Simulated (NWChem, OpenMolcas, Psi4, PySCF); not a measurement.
# The cost of calculations on C3H6O

C3H6O (SMILES C1COC1) has 10 atoms, and is taken here as neutral and with spin multiplicity 3, which need not be its ground state. A run at the CCSD(T)/6-31G* level (68 basis functions) took 78 s in Psi4, on 1 thread of an AMD EPYC 7B13 (Zen 3).

Neighbour distances: C–O 1.43 Å, C–C 1.53 Å, C–H 1.09 Å. Single points, computed with Psi4 1.11. Settings: 6-31G* (68 functions); unrestricted.

| Method | Energy (hartree) | Correlation energy (hartree) | Dipole (D) | Wall time | Hardware | Notes |
| --- | --- | --- | --- | --- | --- | --- |
| PBE | −192.60644 | – | 0.81 | 25 s | 1 thread, Intel Xeon 6975P-C (Granite Rapids) | also forces |
| r²SCAN | −192.72679 | – | 0.72 | 50 s | 1 thread, Intel Xeon 6975P-C (Granite Rapids) |  |
| HF | −191.62808 | – | 0.37 | 2.7 s | 1 thread, Intel Xeon 6975P-C (Granite Rapids) |  |
| B3LYP | −192.83751 | – | 0.65 | 26 s | 1 thread, Intel Xeon 6975P-C (Granite Rapids) | also forces |
| HSE06 | −192.63169 | – | 0.64 | 82 s | 1 thread, Intel Xeon at 2.7 GHz |  |
| PBE0 | −192.61576 | – | 0.64 | 27 s | 1 thread, Intel Xeon 6975P-C (Granite Rapids) | also forces |
| DSD-PBEP86 | −192.39316 | – | – | 24 s | 1 thread, Intel Xeon 6975P-C (Granite Rapids) | 4 frozen orbitals; density fitting for correlation |
| MP2 | −192.17394 | −0.54587 | – | 3.9 s | 1 thread, Intel Xeon 6975P-C (Granite Rapids) | 4 frozen orbitals |
| MP3 | −192.20464 | −0.57657 | – | 6.3 s | 1 thread, Intel Xeon 6975P-C (Granite Rapids) | 4 frozen orbitals |
| CCSD | −192.21886 | −0.59078 | – | 24 s | 1 thread, Intel Xeon 6975P-C (Granite Rapids) | 4 frozen orbitals |
| CCSD(T) | −192.23860 | −0.61053 | – | 78 s | 1 thread, AMD EPYC 7B13 (Zen 3) | 4 frozen orbitals |

At the same numerical settings on the same kind of machine, MP3 took about 1.6 times as long as MP2, and CCSD about 6.1 times. No ratio to MP2 is drawn for CCSD(T), since the runs differ in hardware. MP2 gives 89 % of the correlation energy of CCSD(T).

The geometry is the same as above. Single points, computed with PySCF 2.14.0. Settings: 6-31G* (68 functions); unrestricted. Hardware for each run: 1 thread of an Arm Neoverse V1.

| Method | Energy (hartree) | Correlation energy (hartree) | Dipole (D) | Notes |
| --- | --- | --- | --- | --- |
| PBE | −192.60644 | – | 0.81 |  |
| r²SCAN | −192.72677 | – | 0.72 |  |
| PBE0 | −192.61576 | – | 0.64 |  |
| B2PLYP | −192.60705 | – | – | 4 frozen orbitals |
| CCSD(T) | −192.23860 | −0.61053 | – | 4 frozen orbitals |

The geometry is the same as above. Single points, run with OpenMolcas 26.06. Settings: 6-31G* (68 functions). Each one ran with 1 thread of an Arm Neoverse V1.

| Method | Energy (hartree) | Dipole (D) | Notes |
| --- | --- | --- | --- |
| PBE | −192.60644 | 0.81 | unrestricted |
| r²SCAN | −192.72677 | 0.72 | unrestricted |
| HF | −191.62808 | 0.37 | unrestricted |
| B3LYP | −192.83751 | 0.65 | unrestricted |
| CCSD(T) | −192.23864 | – | 4 frozen orbitals; restricted open-shell |

The geometry is the same as above. Single points, run with NWChem 7.3.0. Settings: 6-31G* (68 functions); unrestricted.

| Method | Energy (hartree) | Correlation energy (hartree) | Dipole (D) | Hardware | Notes |
| --- | --- | --- | --- | --- | --- |
| HF | −191.62808 | – | – | 1 thread, Intel Xeon 6975P-C (Granite Rapids) |  |
| B3LYP | −192.83751 | – | 0.65 | 1 thread, AMD EPYC 9B45 (Zen 5) |  |
| MP2 | −192.17394 | −0.54587 | – | 1 thread, Intel Xeon 6975P-C (Granite Rapids) | 4 frozen orbitals |
| CCSD(T) | −192.23860 | −0.61053 | – | 1 thread, AMD EPYC 9B14 (Zen 4) | 4 frozen orbitals |

No ratio to HF is drawn for B3LYP, MP2 or CCSD(T), since the runs differ in hardware or settings. MP2 gives 89 % of the correlation energy of CCSD(T).

The CCSD(T) (Psi4) run was launched with `python job.py`.

Each time is the wall time of a single run on a shared host, where other jobs can slow it. The results hold for the settings shown, and need not be converged.
